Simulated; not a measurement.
# Timings for LiGaTe2: PBE and r²SCAN

The system is a crystal of composition LiGaTe2. A run at the r²SCAN level (4 atoms, 8×8×8 k mesh) needed 16 s, on 4 threads of an Arm Neoverse V2.

Cell: 4 atoms, space group R3m, edges of 7.635 Å, angles of 31.6°, 27.06 Å³ per atom. Single points with forces, stress and bands on a path, computed with an electronic-structure code. Settings: an 8×8×8 k mesh; no spin polarisation. Hardware for each run: 4 threads of an Arm Neoverse V2.

| Method | Basis | Gap (eV) | Pressure (GPa) | Largest force (eV/Å) | Wall time | Notes |
| --- | --- | --- | --- | --- | --- | --- |
| PBE | PAW, 420 eV | none | 4.8 | 0.278 | 7.0 s | also fields on a grid |
| r²SCAN | PAW, 500 eV | 0.27 | 3.8 | 0.003 | 16 s |  |

No cost ratio is given, since the runs differ in settings.

The r²SCAN run was launched with `dft run input.yaml --threads 4 --pin off --max-ram 3686MiB --backend cpu --events-out ev --progress --plain --runs-dir out`.

Each time is the wall time of a single run on a shared host, where other jobs can slow it. The program was a development build of December 2026, and later builds may differ in speed. Gaps are read on the k mesh, which can miss the band edges. The results hold for the settings shown, and need not be converged.
